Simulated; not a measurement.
# How long does HSE06 take for ZrZn15Sn16P32?

The system is a supercell of composition ZrZn15Sn16P32 with a charge of +1 per cell. A run at the HSE06 level (64 atoms, 1×1×1 shifted k mesh) finished in 56 s, on one NVIDIA GB200 GPU and 8 threads of an Arm Neoverse V2. Every run below took under a minute.

Cell: 64 atoms, edges of 11.244, 11.244 and 11.281 Å, angles of 90°, 22.28 Å³ per atom. Single point with forces, populations and analysis of states, run with an electronic-structure code. Settings: plane waves to 420 eV with PAW; a 1×1×1 shifted k mesh; spin-polarised; symmetry off. HSE06 took 56 s on one NVIDIA GB200 GPU and 8 threads of an Arm Neoverse V2. Result: largest force 0.407 eV/Å.

At one k point in this cell, the results of HSE06 may be off.

Starting cell: 64 atoms, edges of 11.244, 11.244 and 11.281 Å, angles of 90°, 22.28 Å³ per atom. Its atoms' positions may differ from those above. Relaxation of the atoms, computed with an electronic-structure code. Further output: populations. Settings: plane waves to 420 eV with PAW; a 1×1×1 shifted k mesh; spin-polarised; symmetry off. PBEsol took 12 s on one NVIDIA GB200 GPU and 8 threads of an Arm Neoverse V2. Result: gap 0.20 eV, net moment 1.00 μB.

The HSE06 run was launched with `dft run in.yaml --threads 8 --pin off --max-ram 118750MiB --runs-dir r --events-out ev --progress --plain --backend cuda --devices 0, --max-vram 170GiB`.

Times are wall-clock times, each measured once on a shared host, where other jobs can slow it. Other jobs may have used the GPU too. The program was a development build of December 2026, and later builds may differ in speed. With spin, its times can include a search for a lower state. Gaps lie between the cell's highest filled and lowest empty level on the k mesh. Results belong to these settings; their convergence is not shown here.
